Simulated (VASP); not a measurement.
# OsBr4 at 3 levels of theory: results, times and hardware

The system is a crystal of composition OsBr4. A run at the HSE06 level (5 atoms, 2×2×3 k mesh) took 16 min in VASP, with 1 MPI rank on an Intel Xeon.

Cell: 5 atoms, space group Cmmm, edges of 6.125, 6.125 and 3.793 Å, angles of 90°, 90° and 92.8°, 28.42 Å³ per atom. Single points with forces and stress, computed with VASP 6.6.1. Settings: a 6×6×9 k mesh; no spin polarisation. Each one ran with 1 MPI rank on an AMD EPYC (Zen 5).

| Method | Basis | Gap (eV) | Pressure (GPa) | Largest force (eV/Å) | Wall time |
| --- | --- | --- | --- | --- | --- |
| PBE | PAW (Br, Os), 600 eV | none | 1.0 | 0.302 | 3.0 min |
| r²SCAN | PAW (Br, Os), 660 eV | none | −0.3 | 0.144 | 14 min |

No cost ratio is given, since the runs differ in settings. The time of r²SCAN includes a first step with PBE, which took 3.3 min.

Another cell: 5 atoms, space group Cmmm, edges of 6.076, 6.076 and 3.763 Å, angles of 90°, 90° and 92.8°, 27.75 Å³ per atom. Single point with forces, stress and populations, run with VASP 6.6.1. Settings: plane waves to 520 eV with PAW (Br, Os); a 2×2×3 k mesh; spin-polarised. HSE06 took 16 min with 1 MPI rank on an Intel Xeon. Result: gap 1.40 eV, pressure 1.9 GPa, largest force 0.188 eV/Å, net moment 1.99 μB.

The time of HSE06 includes a first step with PBE, which took 42 s.

Each step of the HSE06 run was launched with `mpirun -np 1 vasp_std > vasp.out`.

Each time is the wall time of a single run on a shared host, where other jobs can slow it. Gaps are read on the k mesh, which can miss the band edges. Results belong to these settings; their convergence is not shown here.
